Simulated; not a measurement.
# The cost of calculations on C5H7FO

C5H7FO (SMILES CC1C(O)=CC1F) has 14 atoms, and is taken here as neutral and with spin multiplicity 1. A run at the CCSD(T)/def2-SVP level (133 basis functions) finished in 66 s, on 2 threads of an Intel Xeon at 2.5 GHz (Skylake/Cascade Lake). Every run below took under five minutes.

Neighbour distances include: C–F 1.39 Å, C–O 1.34 Å, C–C 1.35 to 1.57 Å, O–H 0.97 Å. Single points, computed with an electronic-structure code. Hardware for each run: 2 threads of an Intel Xeon at 2.5 GHz (Skylake/Cascade Lake).
- MP2 (def2-TZVPP, 315 functions; 7 frozen orbitals): 28 s; energy −369.11329 hartree, correlation energy −1.30421 hartree
- CCSD(T) (def2-SVP, 133 functions; 7 frozen orbitals): 66 s; energy −368.50665 hartree, correlation energy −1.12776 hartree

No cost ratio is given, since the runs differ in settings.

Another geometry was used too. Neighbour distances include: C–F 1.38 Å, C–O 1.34 Å, C–C 1.34 to 1.56 Å, O–H 0.96 Å. Single point, run with an electronic-structure code. Settings: def2-SVP (133 functions); no search from other starts. r²SCAN-D4 took 5.4 s on 2 threads of an Intel Xeon at 2.5 GHz (Skylake/Cascade Lake). Result: energy −369.28121 hartree, HOMO–LUMO gap 5.82 eV.

The CCSD(T)/def2-SVP run was launched with `dft run input.yaml --threads 2 --pin off --max-ram 5220MiB --events-out events.jsonl --progress --plain --runs-dir runs`.

Times are wall-clock times, each measured once on a shared host, where other jobs can slow it. The times of the program are those of a development build of December 2026. Unless noted, its times include a search for a lower state from other starts. The results hold for the settings shown, and need not be converged.
